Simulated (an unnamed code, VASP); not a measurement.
The cost of calculations on Ga9Al3Sb12

The system is an interface cell of composition Ga9Al3Sb12. A run at the HSE06 level (24 atoms, 4×3×1 k mesh) needed 21 s in the unnamed code, on one NVIDIA GB200 GPU and 8 threads of an Arm Neoverse V2.

Cell: 24 atoms, edges of 4.323, 6.113 and 26.015 Å, angles of 90°. Single points with forces, populations and analysis of states, computed with the unnamed code. Settings: a 4×3×1 k mesh; no spin polarisation. Hardware for each run: one NVIDIA GB200 GPU and 8 threads of an Arm Neoverse V2.

Method  Basis        Gap (eV)  Largest force (eV/Å)  Wall time
r²SCAN  PAW, 500 eV  0.75      0.025                 3.7 s
HSE06   PAW, 420 eV  1.11      0.053                 21 s

No cost ratio is given, since the runs differ in settings.

The cell is the same as above. Single points with forces and stress, run with VASP 6.6.1. Settings: no spin polarisation. Hardware for each run: 1 MPI rank on an AMD EPYC (Zen 5).

Method  Basis                       k mesh  Gap (eV)  Largest force (eV/Å)
PBEsol  PAW (Al, Ga_d, Sb), 400 eV  6×4×1   0.28      0.020
r²SCAN  PAW (Al, Ga_d, Sb), 440 eV  4×3×1   0.73      0.019

The HSE06 run was launched with:
    dft run in.yaml --threads 8 --pin off --max-ram 118750MiB --runs-dir r --events-out ev --progress --plain --backend cuda --devices 0, --max-vram 170GiB

Each time is the wall time of a single run on a host shared with other jobs, which makes it rough. Other jobs may have used the GPU too. The times of the unnamed code are those of a development build of December 2026. Gaps lie between the cell's highest filled and lowest empty level on the k mesh. Results belong to these settings; their convergence is not shown here.
